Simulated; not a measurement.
Timings for C5H5AgBrN: PBE, MP2 and more

C5H5AgBrN has 13 atoms, and is taken here with a charge of +1 and with spin multiplicity 2. A run at the MP2/def2-QZVPP level (669 basis functions) needed 50 s, on one NVIDIA H100 GPU and 2 threads of an AMD EPYC 7R13 (Zen 3). Every run below took under a minute.

Neighbour distances include: Ag–Br 2.40 Å, Ag–N 2.14 Å, C–N 1.34 Å, C–C 1.38 Å. Single points, run with an electronic-structure code. Settings: unrestricted; core potential. Each one ran with one NVIDIA H100 GPU and 2 threads of an AMD EPYC 7R13 (Zen 3).

Method     Basis                       Energy (hartree)  Correlation energy (hartree)  Wall time  Notes
PBE-D4     def2-TZVPP (360 functions)  −2968.62802       –                             50 s
r²SCAN-D4  def2-TZVPP (360 functions)  −2969.19727       –                             27 s
B3LYP-D4   def2-TZVPP (360 functions)  −2969.40514       –                             25 s
PBE0-D4    def2-TZVPP (360 functions)  −2968.70941       –                             14 s
ωB97M-V    def2-TZVPP (360 functions)  −2968.99197       –                             21 s
B2PLYP     def2-TZVPP (360 functions)  −2968.61722       –                             15 s       15 frozen orbitals
MP2        def2-TZVPP (360 functions)  −2967.00721       −1.87781                      22 s       15 frozen orbitals
MP2        def2-QZVPP (669 functions)  −2967.52963       −2.33822                      50 s       15 frozen orbitals

No ratio to PBE-D4/def2-TZVPP is drawn for the higher levels, because of different settings or searches for a lower state. ⟨S²⟩ of the unrestricted determinant reaches 1.03, against 0.75 for a pure spin state.

The MP2/def2-QZVPP run was launched with:
    dft run in.yaml --threads 2 --pin off --events-out ev --progress --plain --max-ram 22528MiB --backend cuda --devices 0, --max-vram 18GiB

Each time is the wall time of a single run on a shared host, where other jobs can slow it. Other jobs may have used the GPU too. The program was a development build of December 2026, and later builds may differ in speed. Unless noted, its times include a search for a lower state from other starts. Results belong to these settings; their convergence is not shown here.
